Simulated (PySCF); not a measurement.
# How long does PBE0 take for C10H24OP?

C10H24OP (SMILES CCOCC[P+](CC)(CC)CC) has 36 atoms, and is taken here with a charge of +1 and with spin multiplicity 1. An NMR calculation at the PBE0/pcSseg-1 level (331 basis functions) finished in 2.2 min in PySCF, on 1 thread of an Arm Neoverse V1.

Neighbour distances: C–P 1.81 to 1.82 Å, C–O 1.39 to 1.42 Å, C–C 1.51 to 1.52 Å, C–H 1.10 to 1.11 Å. NMR calculations, run with PySCF 2.14.0 (with in-house routines). Settings: pcSseg-1 (331 functions); density fitting. Hardware for each run: 1 thread of an Arm Neoverse V1.
- CAM-B3LYP: 3.2 min; mean C shielding 158.9 ppm, mean H shielding 29.41 ppm, HOMO–LUMO gap 10.73 eV
- PBE0: 2.2 min; mean C shielding 160.7 ppm, mean H shielding 29.34 ppm, HOMO–LUMO gap 8.32 eV

No ratio is drawn from the two times, since the runs differ in settings.

Times are wall-clock times, each measured once on a host shared with other jobs, which makes it rough. The results hold for the settings shown, and need not be converged.
